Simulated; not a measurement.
# How long does PBE0 take for GeSiH6Cl2?

GeSiH6Cl2 has 10 atoms, and is taken here as neutral and with spin multiplicity 1. A geometry optimisation at the PBE0/def2-SVP level (116 basis functions) finished in 23 s, on 4 threads of an Arm Neoverse V1. Every run below took under a minute.

Neighbour distances at the start: Ge–Cl 2.15 to 2.20 Å, Ge–H 1.53 Å, Si–H 1.47 to 1.50 Å. No bond of normal length joins GeH2Cl2 and SiH4, which come within 2.48 Å. Geometry optimisation, computed with an electronic-structure code. Settings: def2-SVP (116 functions). PBE0 took 23 s on 4 threads of an Arm Neoverse V1. Result: energy −3289.22193 hartree, dipole 2.09 D.

Neighbour distances at the start: Ge–Cl 2.15 to 2.16 Å, Ge–H 1.53 to 1.54 Å, Si–H 1.47 to 1.50 Å. No bond of normal length joins GeH2Cl2 and SiH4, which come within 1.87 Å. Geometry optimisation, run with an electronic-structure code. Settings: def2-SVP (116 functions). r²SCAN took 26 s on 4 threads of an Arm Neoverse V1. Result: energy −3289.82407 hartree, dipole 2.15 D.

The PBE0 run was launched with `dft run input.yaml --threads 4 --pin off --max-ram 5120MiB --backend cpu --events-out ev --progress --plain --runs-dir out`.

Times are wall-clock times, each measured once on a shared host, where other jobs can slow it. The times of the program are those of a development build of December 2026. Unless noted, its times include a search for a lower state from other starts. Results belong to these settings; their convergence is not shown here.
